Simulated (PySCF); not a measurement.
# Timings for C5H5F3O: LDA and PBE0

C5H5F3O (SMILES C=C(OC=CF)C(F)F) has 14 atoms, and is taken here as neutral and with spin multiplicity 1. A TDDFT calculation at the PBE0/def2-SVPD level (232 basis functions) finished in 42 s in PySCF, on 1 thread of an Arm Neoverse V1.

Neighbour distances: C–F 1.34 to 1.36 Å, C–O 1.36 to 1.37 Å, C–C 1.33 to 1.51 Å, C–H 1.07 to 1.10 Å. TDDFT calculations with polarisability, computed with PySCF 2.14.0 (with in-house routines). Settings: def2-SVPD (232 functions); density fitting.

| Method | Lowest singlet excitation (eV) | HOMO–LUMO gap (eV) | Wall time | Hardware | Notes |
| --- | --- | --- | --- | --- | --- |
| LDA | 4.78 | 4.03 | 26 s | 1 thread, Arm Neoverse V2 | 6 singlets |
| PBE0 | 5.57 | 6.25 | 42 s | 1 thread, Arm Neoverse V1 | 6 singlets and 2 triplets |

No ratio is drawn from the two times, since the runs differ in hardware and settings.

Each time is the wall time of a single run on a host shared with other jobs, which makes it rough. The results hold for the settings shown, and need not be converged.
